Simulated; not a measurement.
CH3F3Sn at 4 levels of theory: results, times and hardware

CH3F3Sn (SMILES F[CH2][SnH]([F])[F]) has 8 atoms, and is taken here as neutral and with spin multiplicity 1. A run at the CCSD(T)/def2-SVP level (97 basis functions) needed 8.1 s, on 2 threads of an Intel Xeon Platinum 8488C (Sapphire Rapids). Every run below took under ten seconds.

Neighbour distances include: Sn–F 1.94 Å, Sn–C 2.19 Å, C–F 1.37 Å, Sn–H 1.72 Å. Single points, computed with an electronic-structure code. Settings: core potential. Hardware for each run: 2 threads of an Intel Xeon Platinum 8488C (Sapphire Rapids).

Method   Basis                       Energy (hartree)  Correlation energy (hartree)  HOMO–LUMO gap (eV)  Dipole (D)  Wall time  Notes
PBE0     def2-TZVPD (240 functions)  −553.60333        –                             7.56                4.91        6.3 s      also forces
MP2      def2-TZVPP (216 functions)  −552.70987        −1.24470                      –                   –           3.9 s      8 frozen orbitals
CCSD(T)  def2-SVP (97 functions)     −551.87082        −0.85159                      –                   –           8.1 s      8 frozen orbitals

No ratio to PBE0/def2-TZVPD is drawn for MP2/def2-TZVPP or CCSD(T)/def2-SVP, since the runs differ in settings.

Another geometry was used too. Neighbour distances include: Sn–F 1.97 Å, Sn–C 2.28 Å, C–F 1.34 Å, Sn–H 1.74 Å. Single point, run with an electronic-structure code. Settings: def2-SVP (97 functions); no search from other starts; core potential. r²SCAN-D4 took 0.92 s on 2 threads of an Intel Xeon Platinum 8488C (Sapphire Rapids). Result: energy −553.41459 hartree.

The CCSD(T)/def2-SVP run was launched with:
    dft run input.yaml --threads 2 --pin off --max-ram 4350MiB --events-out events.jsonl --progress --plain --runs-dir runs

Times are wall-clock times, each measured once on a shared host, where other jobs can slow it. The program was a development build of December 2026, and later builds may differ in speed. Unless noted, its times include a search for a lower state from other starts. Results belong to these settings; their convergence is not shown here.
